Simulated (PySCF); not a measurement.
# C4H12GeSSi: results and run times by method

C4H12GeSSi (SMILES [SiH3][S][GeH]1[CH2]CC[CH2]1) has 19 atoms, and is taken here as neutral and with spin multiplicity 1. An NMR calculation at the PBE0/pcSseg-1 level (217 basis functions) needed 23 s in PySCF, on 1 thread of an AMD EPYC 9R45 (Zen 5). Every run below took under a minute.

Neighbour distances include: Ge–S 2.25 Å, Ge–C 1.96 to 1.97 Å, Si–S 2.14 Å, C–C 1.53 Å. NMR calculations, computed with PySCF 2.14.0 (with in-house routines). Settings: pcSseg-1 (217 functions); density fitting. Each one ran with 1 thread of an AMD EPYC 9R45 (Zen 5).

| Method | Mean C shielding (ppm) | Mean H shielding (ppm) | HOMO–LUMO gap (eV) | Wall time | Notes |
| --- | --- | --- | --- | --- | --- |
| B97-2 | 159.2 | 28.95 | 7.02 | 21 s |  |
| PBE0 | 160.2 | 28.76 | 7.36 | 23 s | continuum solvent, tetrahydrofuran |

No cost ratio is given, since the runs differ in settings.

Times are wall-clock times, each measured once on a shared host, where other jobs can slow it. The results hold for the settings shown, and need not be converged.
